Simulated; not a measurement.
# Timings for C3H10AlO: r²SCAN and PBE0

C3H10AlO (SMILES C[CH2][Al]([CH3])[OH2+]) has 15 atoms, and is taken here with a charge of +1 and with spin multiplicity 3, which need not be its ground state. A run at the PBE0/def2-SVPD level (187 basis functions) finished in 18 s, on 2 threads of an Arm Neoverse V1. Every run below took under a minute.

Neighbour distances include: Al–O 1.95 Å, Al–C 1.94 to 1.95 Å, C–C 1.55 Å, O–H 0.98 Å. Single point, computed with an electronic-structure code. Settings: def2-SVPD (187 functions); unrestricted. PBE0 took 18 s on 2 threads of an Arm Neoverse V1. Result: energy −437.05064 hartree.

Another geometry was used too. Neighbour distances include: Al–O 1.88 Å, Al–C 1.97 to 1.99 Å, C–C 1.55 Å, O–H 0.97 Å. Single point, computed with an electronic-structure code. Settings: def2-SVP (124 functions); unrestricted; no search from other starts. r²SCAN-D4 took 5.7 s on 2 threads of an Arm Neoverse V1. Result: energy −437.23776 hartree.

The PBE0/def2-SVPD run was launched with `dft run input.yaml --threads 2 --pin off --max-ram 4350MiB --events-out events.jsonl --progress --plain --runs-dir runs`.

Times are wall-clock times, each measured once on a host shared with other jobs, which makes it rough. The program was a development build of December 2026, and later builds may differ in speed. Unless noted, its times include a search for a lower state from other starts. The results hold for the settings shown, and need not be converged.
